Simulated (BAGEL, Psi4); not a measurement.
How long does B2PLYP take for SiPH3Cl?

SiPH3Cl has 6 atoms, and is taken here with a charge of −1 and with spin multiplicity 1. A run at the B2PLYP/aug-cc-pVDZ level (108 basis functions) took 38 s in Psi4, on 1 thread of an Intel Xeon Platinum 8488C (Sapphire Rapids). Every run below took under a minute.

Neighbour distances: Si–Cl 2.03 Å, Si–P 2.23 Å, P–H 1.39 Å, Si–H 1.46 Å. Single points, computed with BAGEL 1.2.2. Settings: aug-cc-pVDZ (108 functions); density fitting with qzvpp-jkfit. Each run used 1 thread of an Arm Neoverse V1.

Method  Energy (hartree)  HOMO–LUMO gap (eV)  Wall time
HF      −1090.98859       6.09                1.6 s
B3LYP   −1092.99176       3.03                8.1 s
PBE0    −1092.53514       3.37                8.1 s

No ratio to HF is drawn for B3LYP or PBE0, because of a very short run.

The geometry is the same as above. Single point, computed with Psi4 1.11. Settings: aug-cc-pVDZ (108 functions); density fitting for correlation. B2PLYP (15 frozen orbitals) took 38 s on 1 thread of an Intel Xeon Platinum 8488C (Sapphire Rapids). Result: energy −1092.53181 hartree.

The B2PLYP run was launched with:
    psi4 --qcschema job.json -n 1 --memory 1600MB

Times are wall-clock times, each measured once on a host shared with other jobs, which makes it rough. The results hold for the settings shown, and need not be converged.
